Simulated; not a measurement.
# CH4ClNOSSi: results and run times by method

CH4ClNOSSi (SMILES N[Si]1(Cl)OCS1) has 10 atoms, and is taken here as neutral and with spin multiplicity 1. A run at the CCSD(T)/def2-TZVPP level (275 basis functions) finished in 5.2 min, on 4 threads of an Arm Neoverse V1. Every run below took under ten minutes.

Neighbour distances include: Si–Cl 2.04 Å, Si–S 2.11 Å, Si–O 1.66 Å, C–S 1.85 Å. Single points, computed with an electronic-structure code. Each run used 4 threads of an Arm Neoverse V1.

| Method | Basis | Energy (hartree) | Correlation energy (hartree) | HOMO–LUMO gap (eV) | Dipole (D) | Wall time | Notes |
| --- | --- | --- | --- | --- | --- | --- | --- |
| PBE-D4 | def2-TZVPP (275 functions) | −1317.94314 | – | 5.04 | 1.93 | 3.6 s | also forces |
| r²SCAN-D4 | def2-TZVPP (275 functions) | −1318.46852 | – | 5.59 | 1.97 | 7.5 s | also forces |
| PBE0-D4 | def2-TZVPP (275 functions) | −1318.04613 | – | 7.29 | – | 5.5 s |  |
| ωB97M-V | def2-TZVPP (275 functions) | −1318.52208 | – | 11.45 | 1.92 | 18 s | also forces |
| ωB97X-V | def2-TZVPP (275 functions) | −1318.40841 | – | 11.86 | – | 12 s |  |
| B2PLYP | def2-TZVPP (275 functions) | −1318.13389 | – | – | – | 8.5 s | 18 frozen orbitals |
| MP2 | def2-QZVPP (501 functions) | −1316.94852 | −1.17394 | – | – | 30 s | 18 frozen orbitals |
| CCSD(T) | def2-TZVPP (275 functions) | −1316.91098 | −1.17760 | – | – | 5.2 min | 18 frozen orbitals |

With matching settings and hardware, r²SCAN-D4/def2-TZVPP took about 2.1 times as long as PBE-D4/def2-TZVPP, and ωB97M-V/def2-TZVPP about 4.9 times. No ratio to PBE-D4/def2-TZVPP is drawn for the other higher levels, since the runs differ in settings.

The CCSD(T)/def2-TZVPP run was launched with `dft run in.yaml --threads 4 --pin off --events-out ev --progress --plain --max-ram 10444MiB`.

Each time is the wall time of a single run on a host shared with other jobs, which makes it rough. The times of the program are those of a development build of December 2026. Unless noted, its times include a search for a lower state from other starts. Results belong to these settings; their convergence is not shown here.
